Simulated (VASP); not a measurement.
# Os at 3 levels of theory: results, times and hardware

The system is a crystal of composition Os. A relaxation of cell and atoms at the r²SCAN level (3 atoms, 6×6×6 k mesh) finished in 5.6 min in VASP, with 1 MPI rank on an Intel Xeon 6975P-C (Granite Rapids).

Starting cell: 3 atoms, space group P6/mmm, edges of 4.527, 4.527 and 2.775 Å, angles of 90°, 90° and 120°, 16.41 Å³ per atom. Relaxations of cell and atoms, computed with VASP 6.6.1. Settings: plane waves to 600 eV with PAW (Os); a 6×6×6 k mesh; no spin polarisation.
- PBE: 5.3 min with 1 MPI rank on an Intel Xeon Platinum 8259CL (Cascade Lake); relaxed volume 14.71 Å³/atom, no gap
- PBEsol: 3.3 min with 1 MPI rank on an AMD EPYC (Zen 5); relaxed volume 14.32 Å³/atom, no gap
- r²SCAN: 5.6 min with 1 MPI rank on an Intel Xeon 6975P-C (Granite Rapids); relaxed volume 14.46 Å³/atom, no gap

No ratio to PBE is drawn for r²SCAN, since the runs differ in hardware and settings. The cell relaxes to 14.46 Å³ per atom with r²SCAN, against 14.71 with PBE. The time of r²SCAN includes a first step with PBE, which took 11 s.

Each step of the r²SCAN run was launched with `mpirun -np 1 vasp_std > vasp.out`.

Times are wall-clock times, each measured once on a shared host, where other jobs can slow it. The results hold for the settings shown, and need not be converged.
